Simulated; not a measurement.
# C12H24O18Sn6: results and run times by method

C12H24O18Sn6 has 60 atoms, and is taken here with a charge of +1 and with spin multiplicity 2. A run at the PBE0-D4/def2-SVP level (696 basis functions) finished in 26 s, on one NVIDIA H100 GPU and 4 threads of an AMD EPYC 7R13 (Zen 3). Every run below took under a minute.

Neighbour distances include: Sn–Sn 3.25 Å, Sn–O 2.11 to 2.20 Å, Sn–C 2.13 Å, C–O 1.26 Å. Single points, run with an electronic-structure code. Settings: def2-SVP (696 functions); unrestricted; no search from other starts; density fitting; core potential. Each run used one NVIDIA H100 GPU and 4 threads of an AMD EPYC 7R13 (Zen 3).

| Method | Energy (hartree) | Wall time | Notes |
| --- | --- | --- | --- |
| LDA | −3094.68490 | 14 s | started from an earlier run |
| PBE-D4 | −3108.63484 | 12 s | started from an earlier run |
| PBE0-D4 | −3108.64649 | 26 s |  |

No ratio to PBE-D4 is drawn for PBE0-D4, since the runs differ in settings.

The PBE0-D4 run was launched with `dft run in.yaml --threads 4 --pin off --events-out ev --progress --plain --max-ram 66560MiB --backend cuda --devices 0, --max-vram 37GiB`.

Each time is the wall time of a single run on a shared host, where other jobs can slow it. Other jobs may have used the GPU too. The times of the program are those of a development build of December 2026. Results belong to these settings; their convergence is not shown here.
